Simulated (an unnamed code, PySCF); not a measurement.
# What CCSD(T) cost for TiI3Cl

TiI3Cl (SMILES [Cl][Ti]([I])([I])[I]) has 5 atoms, and is taken here as neutral and with spin multiplicity 1. A run at the CCSD(T)/def2-SVP level (127 basis functions) needed 13 s in the unnamed code, on 4 threads of an Intel Xeon 6975P-C (Granite Rapids).

Neighbour distances: Ti–I 2.53 Å, Ti–Cl 2.16 Å. Single points, computed with the unnamed code. Settings: core potential. Hardware for each run: 4 threads of an Intel Xeon 6975P-C (Granite Rapids).

| Method | Basis | Energy (hartree) | Correlation energy (hartree) | HOMO–LUMO gap (eV) | Dipole (D) | Wall time | Notes |
| --- | --- | --- | --- | --- | --- | --- | --- |
| BLYP-D4 | def2-TZVPP (256 functions) | −2202.96216 | – | 2.33 | – | 2.4 s |  |
| revPBE-D4 | def2-TZVPP (256 functions) | −2203.03511 | – | 2.38 | – | 2.9 s |  |
| B97M-V | def2-TZVPP (256 functions) | −2202.68947 | – | 2.66 | – | 8.0 s |  |
| r²SCAN-D4 | def2-TZVPP (256 functions) | −2203.37207 | – | 2.63 | 0.47 | 5.5 s | also forces |
| HSE06-D4 | def2-TZVPP (256 functions) | −2202.73531 | – | 3.39 | – | 4.7 s |  |
| LC-ωPBE | def2-TZVPP (256 functions) | −2202.82635 | – | 8.38 | – | 4.5 s |  |
| PBE0-D4 | def2-TZVPP (256 functions) | −2202.75518 | – | 4.13 | – | 4.5 s |  |
| PBE-QIDH | def2-TZVPP (256 functions) | −2202.10258 | – | – | – | 9.0 s | 22 frozen orbitals |
| MP2 | def2-TZVPP (256 functions) | −2200.27504 | −2.15493 | – | – | 7.0 s | 22 frozen orbitals |
| RPA@PBE | def2-TZVPP (256 functions) | −2200.83337 | −2.82512 | – | – | 8.0 s | 22 frozen orbitals |
| CCSD(T) | def2-SVP (127 functions) | −2198.69275 | −0.88686 | – | – | 13 s | 22 frozen orbitals |

With matching settings and hardware, PBE-QIDH/def2-TZVPP took about 3.8 times as long as BLYP-D4/def2-TZVPP, MP2/def2-TZVPP about 3.0 times and RPA@PBE/def2-TZVPP about 3.4 times. No ratio to BLYP-D4/def2-TZVPP is drawn for r²SCAN-D4/def2-TZVPP or CCSD(T)/def2-SVP, since the runs differ in settings.

Neighbour distances: Ti–I 2.53 Å, Ti–Cl 2.16 Å. Single points, computed with PySCF 2.14.0. Settings: density fitting; core potential. Hardware for each run: 2 threads of an Intel Xeon Platinum 8488C (Sapphire Rapids).

| Method | Basis | Energy (hartree) | Correlation energy (hartree) | HOMO–LUMO gap (eV) | Dipole (D) | Notes |
| --- | --- | --- | --- | --- | --- | --- |
| PBE-D4 | def2-TZVPP (256 functions) | −2202.64874 | – | 2.37 | 0.50 |  |
| r²SCAN-D4 | def2-TZVPP (256 functions) | −2203.37223 | – | 2.63 | 0.48 |  |
| B3LYP-D4 | def2-TZVPP (256 functions) | −2203.39264 | – | 3.73 | 0.48 |  |
| B2PLYP | def2-TZVPP (256 functions) | −2202.28643 | – | – | – | 22 frozen orbitals |
| MP2 | def2-TZVPP (256 functions) | −2200.27488 | −2.15489 | – | – | 22 frozen orbitals |
| CCSD(T) | def2-SVP (127 functions) | −2198.69298 | −0.88719 | – | – | 22 frozen orbitals |

The CCSD(T)/def2-SVP (unnamed code) run was launched with `dft run in.yaml --threads 4 --pin off --events-out ev --progress --plain --max-ram 11315MiB`.

Each time is the wall time of a single run on a host shared with other jobs, which makes it rough. The unnamed code was a development build of December 2026, and later builds may differ in speed. Unless noted, its times include a search for a lower state from other starts. Results belong to these settings; their convergence is not shown here.
